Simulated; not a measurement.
# C2H7NSi at 2 levels of theory: results, times and hardware

C2H7NSi (SMILES N=CC[SiH3]) has 11 atoms, and is taken here as neutral and with spin multiplicity 3, which need not be its ground state. A run at the PBE0-D3(BJ)-ATM/cc-pVTZ level (222 basis functions) finished in 63 s, on 2 threads of an Arm Neoverse V2. Every run below took under five minutes.

Neighbour distances include: Si–C 1.89 Å, C–N 1.26 Å, C–C 1.49 Å, Si–H 1.49 Å. Single points with forces, run with an electronic-structure code. Each run used 2 threads of an Arm Neoverse V2.

| Method | Basis | Energy (hartree) | Dipole (D) | Wall time | Notes |
| --- | --- | --- | --- | --- | --- |
| PBE0-D3(BJ)-ATM | cc-pVTZ (222 functions) | −424.25405 | 1.06 | 63 s | unrestricted |
| ωB97M-V | pcseg-2 (222 functions) | −424.43237 | 1.10 | 3.8 min | restricted open-shell |

No ratio is drawn from the two times, since the runs differ in settings.

The PBE0-D3(BJ)-ATM/cc-pVTZ run was launched with `dft run in.yaml --threads 2 --pin off --events-out ev --progress --plain --max-ram 4352MiB`.

Times are wall-clock times, each measured once on a shared host, where other jobs can slow it. The program was a development build of December 2026, and later builds may differ in speed. Unless noted, its times include a search for a lower state from other starts. The results hold for the settings shown, and need not be converged.
